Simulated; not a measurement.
What r²SCAN and CCSD(T) cost for C2H6Se

C2H6Se (SMILES C=[SeH]C) has 9 atoms, and is taken here as neutral and with spin multiplicity 1. A run at the CCSD(T)/def2-TZVP level (146 basis functions) needed 26 s, on 2 threads of an Arm Neoverse V2. Every run below took under a minute.

Neighbour distances: C–Se 1.80 to 2.03 Å, Se–H 1.50 Å, C–H 1.08 to 1.09 Å. Single points, run with an electronic-structure code. Each run used 2 threads of an Arm Neoverse V2.

Method     Basis                    Energy (hartree)  Wall time  Notes
r²SCAN-D4  def2-SVP (90 functions)  −2480.85358       1.2 s      no search from other starts
HF         STO-3G (34 functions)    −2451.65148       0.12 s

No ratio is drawn from the two times, since the runs differ in settings.

Another geometry was used too. Neighbour distances: C–Se 1.82 to 2.05 Å, Se–H 1.49 Å, C–H 1.09 Å. Single point, run with an electronic-structure code. Settings: def2-TZVP (146 functions). CCSD(T) (11 frozen orbitals) took 26 s on 2 threads of an Arm Neoverse V2. Result: energy −2479.66792 hartree, correlation energy −0.69243 hartree.

The CCSD(T)/def2-TZVP run was launched with:
    dft run input.yaml --threads 2 --pin off --max-ram 4350MiB --events-out events.jsonl --progress --plain --runs-dir runs

Each time is the wall time of a single run on a shared host, where other jobs can slow it. The program was a development build of December 2026, and later builds may differ in speed. Unless noted, its times include a search for a lower state from other starts. The results hold for the settings shown, and need not be converged.
